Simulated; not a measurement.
# Ga4S6 at 2 levels of theory: results, times and hardware

Ga4S6 has 10 atoms, and is taken here as neutral and with spin multiplicity 3, which need not be its ground state. A run at the PBE0-D4/def2-SVP level (236 basis functions) finished in 72 s, on 4 threads of an Intel Xeon Platinum 8375C (Ice Lake). Every run below took under five minutes.

Neighbour distances: Ga–Ga 3.03 Å, Ga–S 2.26 Å. Single points, run with an electronic-structure code. Settings: def2-SVP (236 functions); unrestricted; no search from other starts. Each one ran with 4 threads of an Intel Xeon Platinum 8375C (Ice Lake).

| Method | Energy (hartree) | Wall time | Notes |
| --- | --- | --- | --- |
| PBE-D4 | −10085.08045 | 22 s | started from an earlier run |
| PBE0-D4 | −10085.40746 | 72 s |  |

No cost ratio is given, since the runs differ in settings.

The PBE0-D4 run was launched with `dft run in.yaml --threads 4 --pin off --events-out ev --progress --plain --max-ram 6963MiB`.

Each time is the wall time of a single run on a host shared with other jobs, which makes it rough. The times of the program are those of a development build of December 2026. Results belong to these settings; their convergence is not shown here.
